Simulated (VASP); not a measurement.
How long does HSE06 take for Li8H5F3?

The system is a periodic cell of composition Li8H5F3. A run at the HSE06 level (64 atoms, 1×1×1 k mesh) took 7.7 min in VASP, with 1 MPI rank on an AMD EPYC 7R13 (Zen 3). Every run below took under ten minutes.

Cell: 64 atoms, space group P1, edges of 8.006 Å, angles of 90°, 8.02 Å³ per atom. Single points with forces and stress, computed with VASP 6.6.1. Settings: plane waves to 520 eV with PAW (F, H, Li_sv); no spin polarisation. Each run used 1 MPI rank on an AMD EPYC 7R13 (Zen 3).

Method  k mesh         Gap (eV)  Largest force (eV/Å)  Wall time  Notes
PBEsol  1×1×1 shifted  4.94      0.026                 8.3 min    symmetry off
r²SCAN  1×1×1          5.24      0.089                 6.3 min
HSE06   1×1×1          5.79      0.092                 7.7 min    PRECFOCK = Fast; also fields on a grid

No ratio to PBEsol is drawn for r²SCAN or HSE06, since the runs differ in settings. The times of r²SCAN and HSE06 include a first step with PBE, which took 87 s and 98 s.

Each step of the HSE06 run was launched with:
    mpirun -np 1 vasp_gam > vasp.out

Each time is the wall time of a single run on a host shared with other jobs, which makes it rough. Gaps are read on the k mesh, which can miss the band edges. The 1×1×1 mesh is coarse, and a denser one would cost more. Results belong to these settings; their convergence is not shown here.
